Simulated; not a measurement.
What HF and r²SCAN cost for BSi2H5O

BSi2H5O has 9 atoms, and is taken here as neutral and with spin multiplicity 1. A run at the r²SCAN-D4/def2-SVP level (89 basis functions) finished in 1.7 s, on 2 threads of an Arm Neoverse V1. Every run below took under ten seconds.

Neighbour distances: Si–O 1.52 Å, B–Si 1.84 Å, Si–H 1.46 to 1.47 Å, B–H 1.18 Å. No bond of normal length joins BSiH3 and SiH2O, which come within 2.56 Å. Single points, run with an electronic-structure code. Each one ran with 2 threads of an Arm Neoverse V1.

Method     Basis                    Energy (hartree)  Wall time  Notes
r²SCAN-D4  def2-SVP (89 functions)  −681.54714        1.7 s      no search from other starts
HF         STO-3G (33 functions)    −672.03908        0.20 s

No cost ratio is given, since the runs differ in settings.

The r²SCAN-D4/def2-SVP run was launched with:
    dft run input.yaml --threads 2 --pin off --max-ram 4350MiB --events-out events.jsonl --progress --plain --runs-dir runs

Each time is the wall time of a single run on a host shared with other jobs, which makes it rough. The program was a development build of December 2026, and later builds may differ in speed. Unless noted, its times include a search for a lower state from other starts. Results belong to these settings; their convergence is not shown here.
